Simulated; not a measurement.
# Li3GeN2 at 2 levels of theory: results, times and hardware

The system is a crystal of composition Li3GeN2. A run at the r²SCAN level (12 atoms, 6×6×6 k mesh) finished in 20 s, on 1 thread of an Intel Xeon Platinum 8259CL (Cascade Lake).

Cell: 12 atoms, space group Pn-3m, edges of 4.933 Å, angles of 90°, 10.00 Å³ per atom. Single points with forces and stress, run with an electronic-structure code. Settings: no spin polarisation. Each run used 1 thread of an Intel Xeon Platinum 8259CL (Cascade Lake).
- PBE (plane waves to 420 eV with PAW; 4×4×4 mesh): 5.4 s; no gap, pressure −0.1 GPa
- r²SCAN (plane waves to 500 eV with PAW; 6×6×6 mesh): 20 s; no gap, pressure −2.7 GPa

No cost ratio is given, since the runs differ in settings.

The r²SCAN run was launched with `dft run input.yaml --threads 1 --pin off --max-ram 2560MiB --backend cpu --events-out ev --progress --plain --runs-dir out`.

Times are wall-clock times, each measured once on a shared host, where other jobs can slow it. The times of the program are those of a development build of December 2026. Results belong to these settings; their convergence is not shown here.
